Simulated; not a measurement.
# CH2AlF2: results and run times by method

CH2AlF2 has 6 atoms, and is taken here with a charge of +1 and with spin multiplicity 1. A run at the CCSD(T)/def2-TZVPP level (163 basis functions) needed 30 s, on 2 threads of an Intel Xeon Platinum 8488C (Sapphire Rapids).

Neighbour distances include: Al–F 2.10 Å, Al–C 2.14 Å, C–F 1.28 Å, F–H 0.94 Å. Single points, computed with an electronic-structure code. Settings: def2-TZVPP (163 functions). Each run used 2 threads of an Intel Xeon Platinum 8488C (Sapphire Rapids).
- PBE-D4: 2.4 s; energy −480.79917 hartree
- r²SCAN-D4: 4.0 s; energy −481.02746 hartree
- B3LYP-D4: 1.8 s; energy −481.19709 hartree
- PBE0-D4: 2.2 s; energy −480.81227 hartree, HOMO–LUMO gap 2.82 eV
- ωB97M-V: 5.5 s; energy −481.08682 hartree
- CCSD(T) (8 frozen orbitals): 30 s; energy −480.34561 hartree, correlation energy −0.75524 hartree

On like hardware and at like settings, r²SCAN-D4 took about 1.7 times as long as PBE-D4, ωB97M-V about 2.3 times and CCSD(T) about 13 times.

The CCSD(T) run was launched with `dft run in.yaml --threads 2 --pin off --events-out ev --progress --plain --max-ram 4352MiB`.

Each time is the wall time of a single run on a host shared with other jobs, which makes it rough. The program was a development build of December 2026, and later builds may differ in speed. Unless noted, its times include a search for a lower state from other starts. The results hold for the settings shown, and need not be converged.
